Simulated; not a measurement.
# How long does HSE06 take for B32As31Br?

The system is a supercell of composition B32As31Br with a charge of −1 per cell. A run at the HSE06 level (64 atoms, 1×1×1 shifted k mesh) finished in 54 s, on one NVIDIA GB300 GPU and 8 threads of an Arm Neoverse V2. Every run below took under a minute.

Cell: 64 atoms, edges of 9.536 Å, angles of 90°, 13.55 Å³ per atom. Single point with forces, populations and analysis of states, computed with an electronic-structure code. Settings: plane waves to 420 eV with PAW; a 1×1×1 shifted k mesh; spin-polarised; symmetry off. HSE06 took 54 s on one NVIDIA GB300 GPU and 8 threads of an Arm Neoverse V2. Result: largest force 0.431 eV/Å.

At one k point in this cell, the results of HSE06 may be off.

Starting cell: 64 atoms, edges of 9.536 Å, angles of 90°, 13.55 Å³ per atom. Its atoms' positions may differ from those above. Relaxation of the atoms, run with an electronic-structure code. Further output: populations. Settings: plane waves to 420 eV with PAW; a 1×1×1 shifted k mesh; spin-polarised; symmetry off. PBEsol took 13 s on one NVIDIA GB300 GPU and 8 threads of an Arm Neoverse V2. Result: gap 0.21 eV, net moment 1.00 μB.

The HSE06 run was launched with `dft run in.yaml --threads 8 --pin off --max-ram 118750MiB --runs-dir r --events-out ev --progress --plain --backend cuda --devices 0,`.

Each time is the wall time of a single run on a shared host, where other jobs can slow it. Other jobs may have used the GPU too. The times of the program are those of a development build of December 2026. With spin, its times can include a search for a lower state. Gaps lie between the cell's highest filled and lowest empty level on the k mesh. Results belong to these settings; their convergence is not shown here.
